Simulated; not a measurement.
# C2H8HfO2 at 2 levels of theory: results, times and hardware

C2H8HfO2 has 13 atoms, and is taken here as neutral and with spin multiplicity 1. A run at the CCSD(T)/def2-SVP level (128 basis functions) finished in 39 s, on 2 threads of an Arm Neoverse V2.

Neighbour distances include: Hf–O 1.92 Å, Hf–C 2.22 Å, C–O 1.39 Å, Hf–H 1.87 Å. Single points, computed with an electronic-structure code. Settings: core potential. Hardware for each run: 2 threads of an Arm Neoverse V2.

| Method | Basis | Energy (hartree) | Correlation energy (hartree) | Wall time | Notes |
| --- | --- | --- | --- | --- | --- |
| MP2 | def2-TZVPP (292 functions) | −278.98333 | −1.16417 | 8.1 s | 4 frozen orbitals |
| CCSD(T) | def2-SVP (128 functions) | −278.48797 | −0.96453 | 39 s | 4 frozen orbitals |

No ratio is drawn from the two times, since the runs differ in settings.

The CCSD(T)/def2-SVP run was launched with `dft run input.yaml --threads 2 --pin off --max-ram 6090MiB --events-out events.jsonl --progress --plain --runs-dir runs`.

Times are wall-clock times, each measured once on a shared host, where other jobs can slow it. The times of the program are those of a development build of December 2026. Unless noted, its times include a search for a lower state from other starts. The results hold for the settings shown, and need not be converged.
